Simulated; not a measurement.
GeNH6F: results and run times by method

GeNH6F has 9 atoms, and is taken here as neutral and with spin multiplicity 1. A run at the CCSD(T)/def2-TZVPP level (194 basis functions) took 43 s, on 4 threads of a virtual AMD Turin. Every run below took under a minute.

Neighbour distances: Ge–F 1.75 Å, Ge–H 1.53 to 1.54 Å, N–H 1.01 Å. No bond of normal length joins GeH3F and NH3, which come within 2.33 Å. The geometry need not be a minimum. Single points, computed with an electronic-structure code. Each one ran with 4 threads of a virtual AMD Turin.

Method     Basis                       Energy (hartree)  Correlation energy (hartree)  HOMO–LUMO gap (eV)  Wall time  Notes
LDA        def2-TZVPP (194 functions)  −2230.99936       –                             –                   1.0 s
PBE-D4     def2-TZVPP (194 functions)  −2234.81788       –                             –                   1.3 s
B97M-V     def2-TZVPP (194 functions)  −2234.87425       –                             –                   4.0 s
r²SCAN-D4  def2-TZVPP (194 functions)  −2235.22096       –                             –                   2.1 s
HF         STO-3G (34 functions)       −2206.99425       –                             –                   0.20 s
B3LYP-D4   def2-TZVPP (194 functions)  −2235.36864       –                             –                   1.6 s
PBE0-D4    def2-TZVPP (194 functions)  −2234.87975       –                             7.99                1.8 s
ωB97M-V    def2-TZVPP (194 functions)  −2235.12346       –                             –                   4.5 s
PBE-QIDH   def2-TZVPP (194 functions)  −2234.53472       –                             –                   3.2 s      11 frozen orbitals
MP2        def2-QZVPP (383 functions)  −2233.96022       −1.06080                      –                   13 s       11 frozen orbitals
RPA@PBE    def2-TZVPP (194 functions)  −2234.00112       −1.20638                      –                   3.0 s      11 frozen orbitals
CCSD(T)    def2-TZVPP (194 functions)  −2233.65279       −0.80381                      –                   43 s       11 frozen orbitals

On like hardware and at like settings, PBE-QIDH/def2-TZVPP took about 2.4 times as long as PBE-D4/def2-TZVPP, RPA@PBE/def2-TZVPP about 2.3 times and CCSD(T)/def2-TZVPP about 32 times. No ratio to PBE-D4/def2-TZVPP is drawn for MP2/def2-QZVPP, since the runs differ in settings.

The CCSD(T)/def2-TZVPP run was launched with:
    dft run in.yaml --threads 4 --pin off --events-out ev --progress --plain --max-ram 9574MiB

Times are wall-clock times, each measured once on a shared host, where other jobs can slow it. The program was a development build of December 2026, and later builds may differ in speed. Unless noted, its times include a search for a lower state from other starts. Results belong to these settings; their convergence is not shown here.
